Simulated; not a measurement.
# How long does PBE0 take for C8H19B?

C8H19B has 28 atoms, and is taken here with a charge of +1 and with spin multiplicity 2. A run at the PBE0-D4/def2-TZVP level (393 basis functions) needed 1.7 min, on 4 threads of an AMD EPYC 7B13 (Zen 3). Every run below took under five minutes.

Neighbour distances: C–C 1.53 to 1.55 Å, B–C 1.58 to 1.59 Å, C–H 1.10 to 1.11 Å. Single points, computed with an electronic-structure code. Settings: def2-TZVP (393 functions); unrestricted; no search from other starts. Each run used 4 threads of an AMD EPYC 7B13 (Zen 3).

| Method | Energy (hartree) | Wall time | Notes |
| --- | --- | --- | --- |
| PBE-D4 | −340.45443 | 26 s | started from an earlier run |
| revPBE-D4 | −340.89453 | 26 s | started from an earlier run |
| PBE0-D4 | −340.50918 | 1.7 min |  |

No ratio to PBE-D4 is drawn for PBE0-D4, since the runs differ in settings.

The starting geometry is the same as above. Geometry optimisation, run with an electronic-structure code. Settings: def2-SVP (221 functions); unrestricted; no search from other starts. r²SCAN-D4 took 1.8 min on 4 threads of an AMD EPYC 7B13 (Zen 3). Result: energy −340.37100 hartree.

The PBE0-D4/def2-TZVP run was launched with `dft run in.yaml --threads 4 --pin off --events-out ev --progress --plain --max-ram 6963MiB`.

Each time is the wall time of a single run on a host shared with other jobs, which makes it rough. The program was a development build of December 2026, and later builds may differ in speed. The results hold for the settings shown, and need not be converged.
